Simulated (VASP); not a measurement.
The cost of calculations on MgIF

The system is a crystal of composition MgIF. A run at the r²SCAN level (6 atoms, 6×6×4 k mesh) took 5.1 min in VASP, with 1 MPI rank on an Intel Xeon. Every run below took under ten minutes.

Starting cell: 6 atoms, space group P4mm, edges of 4.190, 4.190 and 6.973 Å, angles of 90°, 20.40 Å³ per atom. Relaxation of cell and atoms, run with VASP 6.6.1. Settings: plane waves to 600 eV with PAW (F, I, Mg); a 4×4×4 k mesh; no spin polarisation. PBE took 8.1 min with 1 MPI rank on an AMD EPYC 7R13 (Zen 3). Result: relaxed volume 20.80 Å³/atom, gap 1.76 eV.

A busy host probably lengthened the run of PBE.

Another cell: 6 atoms, space group P4/nmm, edges of 4.317, 4.317 and 7.385 Å, angles of 90°, 22.93 Å³ per atom. Single point with forces and stress, run with VASP 6.6.1. Settings: plane waves to 660 eV with PAW (F, I, Mg); a 6×6×4 k mesh; no spin polarisation. r²SCAN took 5.1 min with 1 MPI rank on an Intel Xeon. Result: gap 2.30 eV, pressure −7.8 GPa, largest force 1.064 eV/Å.

The forces show that the atoms are well away from equilibrium. The time of r²SCAN includes a first step with PBE, which took 80 s.

Each step of the r²SCAN run was launched with:
    mpirun -np 1 vasp_std > vasp.out

Times are wall-clock times, each measured once on a shared host, where other jobs can slow it. Gaps are read on the k mesh, which can miss the band edges. The results hold for the settings shown, and need not be converged.
